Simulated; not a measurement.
# How long does r²SCAN take for C5H10BP?

C5H10BP (SMILES C#CCB(P)CC) has 17 atoms, and is taken here as neutral and with spin multiplicity 1. A run at the r²SCAN-D4/def2-SVP level (152 basis functions) took 2.2 s, on 4 threads of an Arm Neoverse V1. Every run below took under ten seconds.

Neighbour distances include: B–P 1.89 Å, C–C 1.20 to 1.53 Å, B–C 1.58 to 1.59 Å, P–H 1.38 Å. Single points, computed with an electronic-structure code. Hardware for each run: 4 threads of an Arm Neoverse V1.

| Method | Basis | Energy (hartree) | Wall time | Notes |
| --- | --- | --- | --- | --- |
| r²SCAN-D4 | def2-SVP (152 functions) | −562.24757 | 2.2 s | no search from other starts |
| HF | STO-3G (49 functions) | −554.07172 | 0.22 s |  |

No cost ratio is given, since the runs differ in settings.

The r²SCAN-D4/def2-SVP run was launched with `dft run input.yaml --threads 4 --pin off --max-ram 7830MiB --events-out events.jsonl --progress --plain --runs-dir runs`.

Each time is the wall time of a single run on a shared host, where other jobs can slow it. The times of the program are those of a development build of December 2026. Unless noted, its times include a search for a lower state from other starts. The results hold for the settings shown, and need not be converged.
